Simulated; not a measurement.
# CH3FGeO: results and run times by method

CH3FGeO (SMILES F[CH]1[O][GeH2]1) has 7 atoms, and is taken here as neutral and with spin multiplicity 3, which need not be its ground state. A run at the CCSD(T)/def2-SVP level (89 basis functions) finished in 2.1 min, on 1 thread of an Arm Neoverse V2.

Neighbour distances include: Ge–O 1.87 Å, Ge–C 1.92 Å, C–F 1.36 Å, C–O 1.36 Å. Single points, computed with an electronic-structure code. Settings: def2-SVP (89 functions); unrestricted. Each one ran with 1 thread of an Arm Neoverse V2.

| Method | Energy (hartree) | Correlation energy (hartree) | Wall time | Notes |
| --- | --- | --- | --- | --- |
| BLYP | −2291.38163 | – | 10 s |  |
| PBE | −2290.83302 | – | 10 s |  |
| r²SCAN | −2291.26283 | – | 23 s |  |
| HF | −2288.66382 | – | 3.9 s |  |
| B3LYP | −2291.40741 | – | 14 s |  |
| HSE06 | −2290.87588 | – | 15 s |  |
| ωB97M-V | −2291.17578 | – | 2.3 min |  |
| B2PLYP | −2290.79940 | – | 17 s | 12 frozen orbitals |
| MP2 | −2289.37079 | −0.70697 | 4.2 s | 12 frozen orbitals |
| RPA@PBE | −2289.69131 | −1.09082 | 22 s | 12 frozen orbitals |
| CCSD(T) | −2289.41182 | −0.74801 | 2.1 min | 12 frozen orbitals |

No ratio to PBE is drawn for the higher levels, because of different settings or searches for a lower state. MP2 gives 95 % of the correlation energy of CCSD(T).

The CCSD(T) run was launched with `dft run job.yaml --threads 1 --pin off --max-ram 2610MiB --events-out events.jsonl --progress --plain --runs-dir runs`.

Each time is the wall time of a single run on a shared host, where other jobs can slow it. The program was a development build of December 2026, and later builds may differ in speed. Unless noted, its times include a search for a lower state from other starts. Results belong to these settings; their convergence is not shown here.
